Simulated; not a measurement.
C3H6BClO: results and run times by method

C3H6BClO has 12 atoms, and is taken here as neutral and with spin multiplicity 1. A run at the CCSD(T)/def2-SVP level (118 basis functions) finished in 43 s, on 2 threads of an AMD EPYC (Zen 3). Every run below took under a minute.

Neighbour distances include: C–Cl 1.90 Å, B–Cl 2.15 Å, C–O 1.44 Å, C–C 1.53 Å. Single points, run with an electronic-structure code. Each run used 2 threads of an AMD EPYC (Zen 3).

Method   Basis                       Energy (hartree)  Correlation energy (hartree)  Wall time  Notes
MP2      def2-TZVPP (281 functions)  −677.18794        −1.02690                      25 s       10 frozen orbitals
CCSD(T)  def2-SVP (118 functions)    −676.65242        −0.89678                      43 s       10 frozen orbitals

No ratio is drawn from the two times, since the runs differ in settings.

Another geometry was used too. Neighbour distances include: C–Cl 1.81 Å, B–Cl 1.97 Å, C–O 1.43 Å, C–C 1.52 Å. Single point, run with an electronic-structure code. Settings: def2-SVP (118 functions); no search from other starts. r²SCAN-D4 took 5.4 s on 2 threads of an AMD EPYC (Zen 3). Result: energy −677.66213 hartree, HOMO–LUMO gap 5.33 eV.

The CCSD(T)/def2-SVP run was launched with:
    dft run input.yaml --threads 2 --pin off --max-ram 5220MiB --events-out events.jsonl --progress --plain --runs-dir runs

Each time is the wall time of a single run on a host shared with other jobs, which makes it rough. The times of the program are those of a development build of December 2026. Unless noted, its times include a search for a lower state from other starts. Results belong to these settings; their convergence is not shown here.
